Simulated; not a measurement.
# In3BiAs2: results and run times by method

The system is a crystal of composition In3BiAs2. A run at the r²SCAN level (6 atoms, 8×8×8 k mesh) needed 1.8 min, on 2 threads of an Arm Neoverse V2. Every run below took under five minutes.

Cell: 6 atoms, space group Imm2, edges of 7.741 Å, angles of 146.5°, 60° and 131.8°, 31.54 Å³ per atom. Single points with forces, stress and bands on a path, run with an electronic-structure code. Settings: an 8×8×8 k mesh; no spin polarisation. Hardware for each run: 2 threads of an Arm Neoverse V2.

| Method | Basis | Gap (eV) | Pressure (GPa) | Largest force (eV/Å) | Wall time |
| --- | --- | --- | --- | --- | --- |
| PBE | PAW, 420 eV | none | 1.8 | 0.026 | 47 s |
| r²SCAN | PAW, 500 eV | none | 0.0 | 0.002 | 1.8 min |

No ratio is drawn from the two times, since the runs differ in settings.

The r²SCAN run was launched with `dft run input.yaml --threads 2 --pin off --max-ram 3686MiB --backend cpu --events-out ev --progress --plain --runs-dir out`.

Times are wall-clock times, each measured once on a shared host, where other jobs can slow it. The times of the program are those of a development build of December 2026. Results belong to these settings; their convergence is not shown here.
